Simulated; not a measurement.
# How long does PBE0 take for C3H9NSn?

C3H9NSn (SMILES CC[CH2][Sn][NH2]) has 14 atoms, and is taken here as neutral and with spin multiplicity 3, which need not be its ground state. A run at the PBE0/def2-SVPD level (184 basis functions) took 11 s, on 2 threads of an Arm Neoverse V2. Every run below took under a minute.

Neighbour distances include: Sn–N 2.03 Å, Sn–C 2.22 Å, C–C 1.52 Å, N–H 1.01 to 1.02 Å. Single point, computed with an electronic-structure code. Settings: def2-SVPD (184 functions); unrestricted; core potential. PBE0 took 11 s on 2 threads of an Arm Neoverse V2. Result: energy −388.38358 hartree.

Another geometry was used too. Neighbour distances include: Sn–N 2.03 Å, Sn–C 2.29 Å, C–C 1.52 to 1.53 Å, N–H 1.01 Å. Single point, run with an electronic-structure code. Settings: def2-SVP (127 functions); unrestricted; no search from other starts; core potential. r²SCAN-D4 took 4.8 s on 2 threads of an Arm Neoverse V2. Result: energy −388.54039 hartree.

The PBE0/def2-SVPD run was launched with `dft run input.yaml --threads 2 --pin off --max-ram 6090MiB --events-out events.jsonl --progress --plain --runs-dir runs`.

Times are wall-clock times, each measured once on a shared host, where other jobs can slow it. The times of the program are those of a development build of December 2026. Unless noted, its times include a search for a lower state from other starts. The results hold for the settings shown, and need not be converged.
